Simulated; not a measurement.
# Bi6Se9: results and run times by method

The system is a slab of composition Bi6Se9. A relaxation of the atoms and part of the cell at the r²SCAN level (15 atoms, 12×12×1 k mesh) needed 19 min, on 8 threads of an Arm Neoverse V1.

Starting cell: 15 atoms, edges of 4.137, 4.137 and 77.965 Å, angles of 90°, 90° and 120°. Relaxations of the atoms and part of the cell, run with an electronic-structure code. Settings: a 12×12×1 k mesh; no spin polarisation. Each one ran with 8 threads of an Arm Neoverse V1.

| Method | Basis | Gap (eV) | Wall time | Notes |
| --- | --- | --- | --- | --- |
| LDA | PAW, 420 eV | 0.29 | 5.1 min |  |
| PBE | PAW, 420 eV | 0.77 | 12 min | also fields on a grid |
| r²SCAN | PAW, 500 eV | 0.91 | 19 min | also fields on a grid |

No ratio to PBE is drawn for r²SCAN, since the runs differ in settings.

The r²SCAN run was launched with `dft run input.yaml --threads 8 --pin off --max-ram 22528MiB --backend cpu --events-out ev --progress --plain --runs-dir out`.

Each time is the wall time of a single run on a shared host, where other jobs can slow it. The program was a development build of December 2026, and later builds may differ in speed. Gaps lie between the cell's highest filled and lowest empty level on the k mesh. Results belong to these settings; their convergence is not shown here.
